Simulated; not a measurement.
SnGeNH5F: results and run times by method

SnGeNH5F has 9 atoms, and is taken here with a charge of +1 and with spin multiplicity 1. A run at the r²SCAN-D4/def2-SVP level (111 basis functions) needed 1.5 s, on 2 threads of an Intel Xeon Platinum 8375C (Ice Lake). Every run below took under ten seconds.

Neighbour distances: Sn–N 2.03 Å, Ge–F 1.93 Å, Ge–H 1.49 to 1.50 Å, N–H 1.02 Å. No bond of normal length joins GeH3F and SnNH2, which come within 2.47 Å. Single points, computed with an electronic-structure code. Each one ran with 2 threads of an Intel Xeon Platinum 8375C (Ice Lake).

Method     Basis                     Energy (hartree)  HOMO–LUMO gap (eV)  Wall time  Notes
r²SCAN-D4  def2-SVP (111 functions)  −2448.31828       3.77                1.5 s      no search from other starts; core potential
HF         STO-3G (60 functions)     −8169.61375       –                   0.58 s

No cost ratio is given, since the runs differ in settings.

The r²SCAN-D4/def2-SVP run was launched with:
    dft run input.yaml --threads 2 --pin off --max-ram 4350MiB --events-out events.jsonl --progress --plain --runs-dir runs

Each time is the wall time of a single run on a host shared with other jobs, which makes it rough. The times of the program are those of a development build of December 2026. Unless noted, its times include a search for a lower state from other starts. The results hold for the settings shown, and need not be converged.
